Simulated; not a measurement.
# YF: results and run times by method

YF has 2 atoms, and is taken here with a charge of −1 and with spin multiplicity 2. A run at the ωB97/def2-TZVPD level (80 basis functions) needed 15 s, on 2 threads of an AMD EPYC 7R13 (Zen 3). Every run below took under a minute.

Neighbour distances: Y–F 1.93 Å. Single point with forces, run with an electronic-structure code. Settings: def2-SVP (45 functions); unrestricted; core potential. ωB97X took 15 s on 2 threads of an AMD EPYC 7R13 (Zen 3). Result: energy −138.08343 hartree.

Another geometry was used too. Neighbour distances: Y–F 1.98 Å. The geometry need not be a minimum. Single point with forces, run with an electronic-structure code. Settings: def2-TZVPD (80 functions); unrestricted; core potential. ωB97 took 15 s on 2 threads of an AMD EPYC 7R13 (Zen 3). Result: energy −138.22017 hartree.

The ωB97/def2-TZVPD run was launched with `dft run in.yaml --threads 2 --pin off --events-out ev --progress --plain --max-ram 32768MiB --backend cpu`.

Each time is the wall time of a single run on a shared host, where other jobs can slow it. The times of the program are those of a development build of December 2026. Unless noted, its times include a search for a lower state from other starts. The results hold for the settings shown, and need not be converged.
